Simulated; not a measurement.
C5H9ClS: results and run times by method

C5H9ClS (SMILES CC=C(Cl)SCC) has 16 atoms, and is taken here as neutral and with spin multiplicity 1. A run at the CCSD(T)/def2-SVP level (151 basis functions) finished in 40 s, on 4 threads of an Arm Neoverse V1. Every run below took under a minute.

Neighbour distances: C–Cl 1.77 Å, C–S 1.77 to 1.84 Å, C–C 1.34 to 1.52 Å, C–H 1.10 Å. Single points, computed with an electronic-structure code. Each run used 4 threads of an Arm Neoverse V1.

Method   Basis                       Energy (hartree)  Correlation energy (hartree)  Wall time  Notes
MP2      def2-TZVPP (365 functions)  −1052.89966       −1.21886                      18 s       15 frozen orbitals
CCSD(T)  def2-SVP (151 functions)    −1052.25191       −1.08233                      40 s       15 frozen orbitals

No cost ratio is given, since the runs differ in settings.

Another geometry was used too. Neighbour distances: C–Cl 1.74 Å, C–S 1.78 to 1.83 Å, C–C 1.33 to 1.52 Å, C–H 1.08 to 1.09 Å. Single point, computed with an electronic-structure code. Settings: def2-SVP (151 functions); no search from other starts. r²SCAN-D4 took 2.8 s on 4 threads of an Arm Neoverse V1. Result: energy −1053.73136 hartree.

The CCSD(T)/def2-SVP run was launched with:
    dft run input.yaml --threads 4 --pin off --max-ram 7830MiB --events-out events.jsonl --progress --plain --runs-dir runs

Each time is the wall time of a single run on a host shared with other jobs, which makes it rough. The program was a development build of December 2026, and later builds may differ in speed. Unless noted, its times include a search for a lower state from other starts. Results belong to these settings; their convergence is not shown here.
